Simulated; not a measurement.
# The cost of calculations on AlBSi2H5F

AlBSi2H5F has 10 atoms, and is taken here as neutral and with spin multiplicity 1. A run at the r²SCAN-D4/def2-SVP level (107 basis functions) took 1.2 s, on 2 threads of an Intel Xeon 6975P-C (Granite Rapids). Every run below took under ten seconds.

Neighbour distances include: Si–Si 2.33 Å, Al–Si 2.54 to 2.76 Å, Al–F 1.68 Å, B–Si 1.92 Å. Single points, run with an electronic-structure code. Each one ran with 2 threads of an Intel Xeon 6975P-C (Granite Rapids).

| Method | Basis | Energy (hartree) | HOMO–LUMO gap (eV) | Wall time | Notes |
| --- | --- | --- | --- | --- | --- |
| r²SCAN-D4 | def2-SVP (107 functions) | −948.58227 | 1.48 | 1.2 s | no search from other starts |
| HF | STO-3G (42 functions) | −935.41912 | – | 0.14 s |  |

No cost ratio is given, since the runs differ in settings.

The r²SCAN-D4/def2-SVP run was launched with `dft run input.yaml --threads 2 --pin off --max-ram 4350MiB --events-out events.jsonl --progress --plain --runs-dir runs`.

Times are wall-clock times, each measured once on a host shared with other jobs, which makes it rough. The times of the program are those of a development build of December 2026. Unless noted, its times include a search for a lower state from other starts. The results hold for the settings shown, and need not be converged.
